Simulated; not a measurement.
# Timings for C6H7Na: PBE, PBE0 and more

C6H7Na has 14 atoms, and is taken here as neutral and with spin multiplicity 3, which need not be its ground state. A run at the PBE0-D4/def2-TZVP level (260 basis functions) took 44 s, on 4 threads of an Arm Neoverse N1.

Neighbour distances: Na–C 2.53 to 2.58 Å, C–C 1.43 to 1.51 Å, C–H 1.10 to 1.11 Å. Single points, computed with an electronic-structure code. Settings: def2-TZVP (260 functions); unrestricted; no search from other starts. Hardware for each run: 4 threads of an Arm Neoverse N1.
- PBE-D4 (started from an earlier run): 15 s; energy −394.70855 hartree
- r²SCAN-D4 (started from an earlier run): 52 s; energy −394.95874 hartree
- PBE0-D4: 44 s; energy −394.74857 hartree

No ratio to PBE-D4 is drawn for r²SCAN-D4 or PBE0-D4, because of different settings or a start from an earlier run.

The PBE0-D4 run was launched with `dft run in.yaml --threads 4 --pin off --events-out ev --progress --plain --max-ram 8704MiB`.

Times are wall-clock times, each measured once on a host shared with other jobs, which makes it rough. The program was a development build of December 2026, and later builds may differ in speed. The results hold for the settings shown, and need not be converged.
